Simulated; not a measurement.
# CHNS: results and run times by method

CHNS (SMILES N=[C][S-]) has 4 atoms, and is taken here with a charge of −1 and with spin multiplicity 2. A run at the CCSD(T)/def2-SVPD level (75 basis functions) took 7.5 s, on 1 thread of an Arm Neoverse V2. Every run below took under ten seconds.

Neighbour distances: C–S 1.70 Å, C–N 1.27 Å, N–H 1.05 Å. Single points, computed with an electronic-structure code. Settings: unrestricted. Hardware for each run: 1 thread of an Arm Neoverse V2.
- PBE0 (def2-TZVPD, 129 functions; also forces): 4.2 s; energy −491.44006 hartree
- MP2 (def2-TZVPPD, 142 functions; 7 frozen orbitals): 4.8 s; energy −490.97154 hartree, correlation energy −0.51965 hartree
- CCSD(T) (def2-SVPD, 75 functions; 7 frozen orbitals): 7.5 s; energy −490.69230 hartree, correlation energy −0.47699 hartree

No ratio to PBE0/def2-TZVPD is drawn for MP2/def2-TZVPPD or CCSD(T)/def2-SVPD, since the runs differ in settings. The highest filled level lies above zero in at least one run, where the extra charge is then held only by the finite basis.

Another geometry was used too. Neighbour distances: C–S 1.66 Å, C–N 1.25 Å, N–H 1.04 Å. Single point, computed with an electronic-structure code. Settings: def2-SVPD (75 functions); unrestricted; no search from other starts. r²SCAN-D4 took 2.0 s on 1 thread of an Arm Neoverse V2. Result: energy −491.37901 hartree.

The CCSD(T)/def2-SVPD run was launched with `dft run input.yaml --threads 1 --pin off --max-ram 2610MiB --events-out events.jsonl --progress --plain --runs-dir runs`.

Each time is the wall time of a single run on a host shared with other jobs, which makes it rough. The program was a development build of December 2026, and later builds may differ in speed. Unless noted, its times include a search for a lower state from other starts. The results hold for the settings shown, and need not be converged.
